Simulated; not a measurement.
# Timings for C5H6Cl2Si: r²SCAN, CCSD(T) and more

C5H6Cl2Si (SMILES C=C1C[SiH](Cl)C=C1Cl) has 14 atoms, and is taken here as neutral and with spin multiplicity 1. A run at the CCSD(T)/def2-SVP level (154 basis functions) needed 36 s, on 4 threads of an Arm Neoverse V2. Every run below took under a minute.

Neighbour distances include: Si–Cl 2.09 Å, C–Cl 1.75 Å, Si–C 1.86 to 1.89 Å, C–C 1.34 to 1.53 Å. Single points, computed with an electronic-structure code. Each one ran with 4 threads of an Arm Neoverse V2.

| Method | Basis | Energy (hartree) | Correlation energy (hartree) | Wall time | Notes |
| --- | --- | --- | --- | --- | --- |
| MP2 | def2-TZVPP (365 functions) | −1402.19591 | −1.29200 | 16 s | 20 frozen orbitals |
| CCSD(T) | def2-SVP (154 functions) | −1401.39811 | −1.12708 | 36 s | 20 frozen orbitals |

No cost ratio is given, since the runs differ in settings.

Another geometry was used too. Neighbour distances include: Si–Cl 2.02 Å, C–Cl 1.72 Å, Si–C 1.87 to 1.91 Å, C–C 1.33 to 1.51 Å. Single point, computed with an electronic-structure code. Settings: def2-SVP (154 functions); no search from other starts. r²SCAN-D4 took 2.5 s on 4 threads of an Arm Neoverse V2. Result: energy −1403.34814 hartree.

The CCSD(T)/def2-SVP run was launched with `dft run input.yaml --threads 4 --pin off --max-ram 7830MiB --events-out events.jsonl --progress --plain --runs-dir runs`.

Times are wall-clock times, each measured once on a shared host, where other jobs can slow it. The program was a development build of December 2026, and later builds may differ in speed. Unless noted, its times include a search for a lower state from other starts. The results hold for the settings shown, and need not be converged.
